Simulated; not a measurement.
# What HF and r²SCAN cost for C4H5F3OS

C4H5F3OS (SMILES O=S1CC(C(F)(F)F)C1) has 14 atoms, and is taken here as neutral and with spin multiplicity 1. A run at the r²SCAN-D4/def2-SVP level (155 basis functions) needed 2.5 s, on 4 threads of an Arm Neoverse V1. Every run below took under ten seconds.

Neighbour distances include: S–O 1.45 Å, C–S 1.88 Å, C–F 1.34 Å, C–C 1.52 to 1.53 Å. Single points, run with an electronic-structure code. Hardware for each run: 4 threads of an Arm Neoverse V1.

| Method | Basis | Energy (hartree) | Wall time | Notes |
| --- | --- | --- | --- | --- |
| r²SCAN-D4 | def2-SVP (155 functions) | −927.52104 | 2.5 s | no search from other starts |
| HF | STO-3G (54 functions) | −913.50462 | 0.28 s |  |

No ratio is drawn from the two times, since the runs differ in settings.

The r²SCAN-D4/def2-SVP run was launched with `dft run input.yaml --threads 4 --pin off --max-ram 7830MiB --events-out events.jsonl --progress --plain --runs-dir runs`.

Each time is the wall time of a single run on a host shared with other jobs, which makes it rough. The times of the program are those of a development build of December 2026. Unless noted, its times include a search for a lower state from other starts. The results hold for the settings shown, and need not be converged.
